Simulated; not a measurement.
The cost of calculations on CH5AlCl2F2

CH5AlCl2F2 has 11 atoms, and is taken here as neutral and with spin multiplicity 1. A run at the CCSD(T)/def2-TZVPP level (289 basis functions) took 4.3 min, on 8 threads of an Intel Xeon at 2.5 GHz. Every run below took under five minutes.

Neighbour distances include: Al–Cl 2.09 to 2.10 Å, Al–F 1.84 Å, Al–C 2.03 Å, F–H 1.07 Å. No bond of normal length joins CH4AlCl2F and HF, which come within 1.23 Å. The geometry comes from a search for a transition state. Single points, run with an electronic-structure code. Hardware for each run: 8 threads of an Intel Xeon at 2.5 GHz.

Method     Basis                       Energy (hartree)  Correlation energy (hartree)  HOMO–LUMO gap (eV)  Wall time  Notes
BLYP-D4    def2-TZVPP (289 functions)  −1403.92455       –                             –                   3.5 s
PBE-D4     def2-TZVPP (289 functions)  −1403.20468       –                             –                   3.5 s
B97M-V     def2-TZVPP (289 functions)  −1403.58521       –                             –                   8.6 s
r²SCAN-D4  def2-TZVPP (289 functions)  −1403.77336       –                             –                   6.0 s
HF         STO-3G (47 functions)       −1384.72302       –                             –                   0.40 s
B3LYP-D4   def2-TZVPP (289 functions)  −1404.02691       –                             –                   5.5 s
PBE0-D4    def2-TZVPP (289 functions)  −1403.30773       –                             9.24                6.0 s
ωB97M-V    def2-TZVPP (289 functions)  −1403.81802       –                             –                   11 s
PBE-QIDH   def2-TZVPP (289 functions)  −1403.02324       –                             –                   9.5 s      18 frozen orbitals
MP2        def2-QZVPP (531 functions)  −1402.22342       −1.30859                      –                   35 s       18 frozen orbitals
RPA@PBE    def2-TZVPP (289 functions)  −1402.69239       −1.89389                      –                   8.0 s      18 frozen orbitals
CCSD(T)    def2-TZVPP (289 functions)  −1402.16220       −1.29100                      –                   4.3 min    18 frozen orbitals

At the same numerical settings on the same kind of machine, PBE-QIDH/def2-TZVPP took about 2.7 times as long as PBE-D4/def2-TZVPP, RPA@PBE/def2-TZVPP about 2.3 times and CCSD(T)/def2-TZVPP about 74 times. No ratio to PBE-D4/def2-TZVPP is drawn for MP2/def2-QZVPP, since the runs differ in settings.

The CCSD(T)/def2-TZVPP run was launched with:
    dft run in.yaml --threads 8 --pin off --events-out ev --progress --plain --max-ram 19148MiB

Each time is the wall time of a single run on a host shared with other jobs, which makes it rough. The times of the program are those of a development build of December 2026. Unless noted, its times include a search for a lower state from other starts. Results belong to these settings; their convergence is not shown here.
